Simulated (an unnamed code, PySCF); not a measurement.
# The cost of calculations on CH3F4NbO

CH3F4NbO (SMILES C[O][Nb]([F])([F])([F])[F]) has 10 atoms, and is taken here as neutral and with spin multiplicity 1. A run at the CCSD(T)/def2-SVP level (130 basis functions) took 45 s in the unnamed code, on 4 threads of an Arm Neoverse V1.

Neighbour distances: Nb–F 1.85 to 1.88 Å, Nb–O 1.83 Å, C–O 1.41 Å, C–H 1.09 Å. Single points, run with the unnamed code. Settings: core potential. Hardware for each run: 4 threads of an Arm Neoverse V1.

| Method | Basis | Energy (hartree) | Correlation energy (hartree) | HOMO–LUMO gap (eV) | Dipole (D) | Wall time | Notes |
| --- | --- | --- | --- | --- | --- | --- | --- |
| LDA | def2-TZVPP (284 functions) | −568.50828 | – | 4.96 | – | 2.1 s |  |
| revPBE-D4 | def2-TZVPP (284 functions) | −571.93514 | – | 5.06 | – | 3.4 s |  |
| B97M-V | def2-TZVPP (284 functions) | −571.88380 | – | 5.59 | – | 18 s |  |
| r²SCAN-D4 | def2-TZVPP (284 functions) | −571.86049 | – | 5.46 | 3.54 | 8.0 s | also forces |
| HSE06-D4 | def2-TZVPP (284 functions) | −571.48984 | – | 6.61 | – | 6.0 s |  |
| LC-ωPBE | def2-TZVPP (284 functions) | −571.76199 | – | 12.58 | – | 4.4 s |  |
| PBE0-D4 | def2-TZVPP (284 functions) | −571.51272 | – | 7.40 | – | 5.5 s |  |
| PBE-QIDH | def2-TZVPP (284 functions) | −571.38233 | – | – | – | 11 s | 6 frozen orbitals |
| MP2 | def2-TZVPP (284 functions) | −570.99625 | −1.87752 | – | – | 6.5 s | 6 frozen orbitals |
| RPA@PBE | def2-TZVPP (284 functions) | −571.78941 | −2.80575 | – | – | 12 s | 6 frozen orbitals |
| CCSD(T) | def2-SVP (130 functions) | −569.89670 | −1.44743 | – | – | 45 s | 6 frozen orbitals |

On like hardware and at like settings, PBE-QIDH/def2-TZVPP took about 5.3 times as long as LDA/def2-TZVPP, MP2/def2-TZVPP about 3.2 times and RPA@PBE/def2-TZVPP about 5.8 times. No ratio to LDA/def2-TZVPP is drawn for r²SCAN-D4/def2-TZVPP or CCSD(T)/def2-SVP, since the runs differ in settings.

Another geometry was used too. Neighbour distances: Nb–F 1.85 to 1.88 Å, Nb–O 1.85 Å, C–O 1.39 Å, C–H 1.09 Å. Single points, run with PySCF 2.14.0. Settings: density fitting; core potential. Each run used 2 threads of an Arm Neoverse V2.

| Method | Basis | Energy (hartree) | Correlation energy (hartree) | HOMO–LUMO gap (eV) | Dipole (D) | Notes |
| --- | --- | --- | --- | --- | --- | --- |
| PBE-D4 | def2-TZVPP (284 functions) | −571.57018 | – | 5.09 | 4.14 |  |
| r²SCAN-D4 | def2-TZVPP (284 functions) | −571.86071 | – | 5.46 | 4.20 |  |
| PBE0-D4 | def2-TZVPP (284 functions) | −571.51312 | – | 7.39 | 4.24 |  |
| B2PLYP | def2-TZVPP (284 functions) | −571.65985 | – | – | – | 6 frozen orbitals |
| MP2 | def2-TZVPP (284 functions) | −570.99508 | −1.87899 | – | – | 6 frozen orbitals |
| CCSD(T) | def2-SVP (130 functions) | −569.89556 | −1.44885 | – | – | 6 frozen orbitals |

The CCSD(T)/def2-SVP (unnamed code) run was launched with `dft run in.yaml --threads 4 --pin off --events-out ev --progress --plain --max-ram 11315MiB`.

Each time is the wall time of a single run on a shared host, where other jobs can slow it. The times of the unnamed code are those of a development build of December 2026. Unless noted, its times include a search for a lower state from other starts. The results hold for the settings shown, and need not be converged.
